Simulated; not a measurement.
# How long does r²SCAN take for Ga16Bi3As13?

The system is a periodic cell of composition Ga16Bi3As13. A run at the r²SCAN level (64 atoms, 1×1×1 shifted k mesh) took 5.2 s, on one NVIDIA GB200 GPU and 8 threads of an Arm Neoverse V2. Every run below took under ten seconds.

Cell: 64 atoms, edges of 11.560 Å, angles of 90°, 24.14 Å³ per atom. Single point with forces, populations and analysis of states, computed with an electronic-structure code. Settings: plane waves to 500 eV with PAW; a 1×1×1 shifted k mesh; no spin polarisation; symmetry off. r²SCAN took 5.2 s on one NVIDIA GB200 GPU and 8 threads of an Arm Neoverse V2. Result: gap 1.28 eV, largest force 0.041 eV/Å.

Starting cell: 64 atoms, edges of 11.578 Å, angles of 90°, 24.25 Å³ per atom. Relaxation of the atoms and part of the cell, run with an electronic-structure code. Further output: populations. Settings: plane waves to 420 eV with PAW; a 1×1×1 shifted k mesh; no spin polarisation; symmetry off. PBEsol took 5.4 s on one NVIDIA GB200 GPU and 8 threads of an Arm Neoverse V2. Result: relaxed volume 24.14 Å³/atom, gap 0.86 eV.

The r²SCAN run was launched with `dft run in.yaml --threads 8 --pin off --max-ram 118750MiB --runs-dir r --events-out ev --progress --plain --backend cuda --devices 0, --max-vram 170GiB`.

Times are wall-clock times, each measured once on a host shared with other jobs, which makes it rough. Other jobs may have used the GPU too. The times of the program are those of a development build of December 2026. Gaps are read on the k mesh, which can miss the band edges. Results belong to these settings; their convergence is not shown here.
